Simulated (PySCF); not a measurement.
# C5H9BO2: results and run times by method

C5H9BO2 (SMILES OB(O)C12CCC1C2) has 17 atoms, and is taken here as neutral and with spin multiplicity 1. An NMR calculation at the PBE0/pcSseg-1 level (181 basis functions) finished in 40 s in PySCF, on 1 thread of an Arm Neoverse N1.

Neighbour distances include: B–O 1.36 Å, C–C 1.48 to 1.54 Å, B–C 1.56 Å, O–H 0.96 Å. NMR calculations with field gradients, run with PySCF 2.14.0 (with in-house routines). Settings: pcSseg-1 (181 functions); density fitting. Each one ran with 1 thread of an Arm Neoverse N1.

| Method | Mean C shielding (ppm) | Mean H shielding (ppm) | HOMO–LUMO gap (eV) | Wall time |
| --- | --- | --- | --- | --- |
| KT3 | 160.5 | 29.94 | 5.64 | 60 s |
| PBE0 | 164.5 | 29.89 | 7.88 | 40 s |

At the same numerical settings on the same kind of machine, PBE0 took about 0.67 times as long as KT3. A ratio under one can come from fewer iterations or a quieter host.

Times are wall-clock times, each measured once on a host shared with other jobs, which makes it rough. The results hold for the settings shown, and need not be converged.
